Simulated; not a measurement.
# Timings for C2H6BeFSi: HF and r²SCAN

C2H6BeFSi has 11 atoms, and is taken here with a charge of +1 and with spin multiplicity 1. A run at the r²SCAN-D4/def2-SVP level (99 basis functions) took 0.86 s, on 2 threads of an Intel Xeon 6975P-C (Granite Rapids). Every run below took under ten seconds.

Neighbour distances include: Si–F 1.59 Å, Be–Si 2.22 Å, C–C 1.34 Å, Be–C 2.06 to 2.07 Å. Single points, computed with an electronic-structure code. Each run used 2 threads of an Intel Xeon 6975P-C (Granite Rapids).
- r²SCAN-D4 (def2-SVP, 99 functions; no search from other starts): 0.86 s; energy −483.22808 hartree
- HF (STO-3G, 35 functions): 0.10 s; energy −476.16623 hartree

No ratio is drawn from the two times, since the runs differ in settings.

The r²SCAN-D4/def2-SVP run was launched with `dft run input.yaml --threads 2 --pin off --max-ram 4350MiB --events-out events.jsonl --progress --plain --runs-dir runs`.

Times are wall-clock times, each measured once on a shared host, where other jobs can slow it. The times of the program are those of a development build of December 2026. Unless noted, its times include a search for a lower state from other starts. Results belong to these settings; their convergence is not shown here.
